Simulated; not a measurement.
How long does CCSD(T) take for C3H3BFNO?

C3H3BFNO (SMILES Bc1ncc(F)o1) has 10 atoms, and is taken here as neutral and with spin multiplicity 1. A run at the CCSD(T)/def2-SVP level (113 basis functions) needed 21 s, on 2 threads of an AMD EPYC 7R43 (Zen 3).

Neighbour distances include: C–F 1.30 Å, C–O 1.32 to 1.40 Å, C–N 1.32 to 1.36 Å, C–C 1.38 Å. Single points, computed with an electronic-structure code. Hardware for each run: 2 threads of an AMD EPYC 7R43 (Zen 3).

Method   Basis                       Energy (hartree)  Correlation energy (hartree)  Wall time  Notes
MP2      def2-TZVPP (259 functions)  −370.11483        −1.23359                      9.9 s      7 frozen orbitals
CCSD(T)  def2-SVP (113 functions)    −369.49675        −1.05188                      21 s       7 frozen orbitals

No ratio is drawn from the two times, since the runs differ in settings.

Another geometry was used too. Neighbour distances include: C–F 1.32 Å, C–O 1.32 to 1.37 Å, C–N 1.31 to 1.35 Å, C–C 1.37 Å. Single point, run with an electronic-structure code. Settings: def2-SVP (113 functions); no search from other starts. r²SCAN-D4 took 2.2 s on 2 threads of an AMD EPYC 7R43 (Zen 3). Result: energy −370.27321 hartree, HOMO–LUMO gap 3.75 eV.

The CCSD(T)/def2-SVP run was launched with:
    dft run input.yaml --threads 2 --pin off --max-ram 5220MiB --events-out events.jsonl --progress --plain --runs-dir runs

Each time is the wall time of a single run on a host shared with other jobs, which makes it rough. The program was a development build of December 2026, and later builds may differ in speed. Unless noted, its times include a search for a lower state from other starts. Results belong to these settings; their convergence is not shown here.
